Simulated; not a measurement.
The cost of calculations on BSiH3O2

BSiH3O2 has 7 atoms, and is taken here as neutral and with spin multiplicity 1. A run at the CCSD(T)/def2-TZVPP level (177 basis functions) finished in 43 s, on 2 threads of an Arm Neoverse V2.

Neighbour distances include: Si–O 1.61 Å, B–Si 2.28 Å, B–O 1.25 Å, Si–H 1.51 Å. Single points, run with an electronic-structure code. Settings: def2-TZVPP (177 functions). Each run used 2 threads of an Arm Neoverse V2.

Method     Energy (hartree)  Correlation energy (hartree)  HOMO–LUMO gap (eV)  Wall time  Notes
PBE-D4     −466.36685        –                             –                   1.8 s
r²SCAN-D4  −466.58986        –                             –                   4.1 s
B3LYP-D4   −466.74382        –                             –                   2.6 s
PBE0-D4    −466.38776        –                             4.17                2.5 s
ωB97M-V    −466.63245        –                             –                   8.0 s
CCSD(T)    −465.93490        −0.74311                      –                   43 s       8 frozen orbitals

On like hardware and at like settings, r²SCAN-D4 took about 2.3 times as long as PBE-D4, ωB97M-V about 4.6 times and CCSD(T) about 24 times.

The CCSD(T) run was launched with:
    dft run in.yaml --threads 2 --pin off --events-out ev --progress --plain --max-ram 4352MiB

Each time is the wall time of a single run on a host shared with other jobs, which makes it rough. The program was a development build of December 2026, and later builds may differ in speed. Unless noted, its times include a search for a lower state from other starts. The results hold for the settings shown, and need not be converged.
